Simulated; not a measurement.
# ReOs3: results and run times by method

The system is a crystal of composition ReOs3. A relaxation of cell and atoms at the r²SCAN level (4 atoms, 12×12×12 k mesh) needed 53 s, on 1 thread of a virtual AMD Turin (Zen 5). Every run below took under a minute.

Starting cell: 4 atoms, space group Pm-3m, edges of 3.837 Å, angles of 90°, 14.12 Å³ per atom. Relaxations of cell and atoms, run with an electronic-structure code. Settings: no spin polarisation.

| Method | Basis | k mesh | Relaxed volume (Å³/atom) | Gap (eV) | Wall time | Hardware | Notes |
| --- | --- | --- | --- | --- | --- | --- | --- |
| PBE | PAW, 420 eV | 4×4×4 | 14.45 | none | 5.7 s | 1 thread, Arm Neoverse V2 |  |
| r²SCAN | PAW, 500 eV | 12×12×12 | 14.21 | none | 53 s | 1 thread, virtual AMD Turin (Zen 5) | also fields on a grid |

No cost ratio is given, since the runs differ in hardware and settings.

The r²SCAN run was launched with `dft run input.yaml --threads 1 --pin off --max-ram 3072MiB --backend cpu --events-out ev --progress --plain --runs-dir out`.

Times are wall-clock times, each measured once on a shared host, where other jobs can slow it. The program was a development build of December 2026, and later builds may differ in speed. Results belong to these settings; their convergence is not shown here.
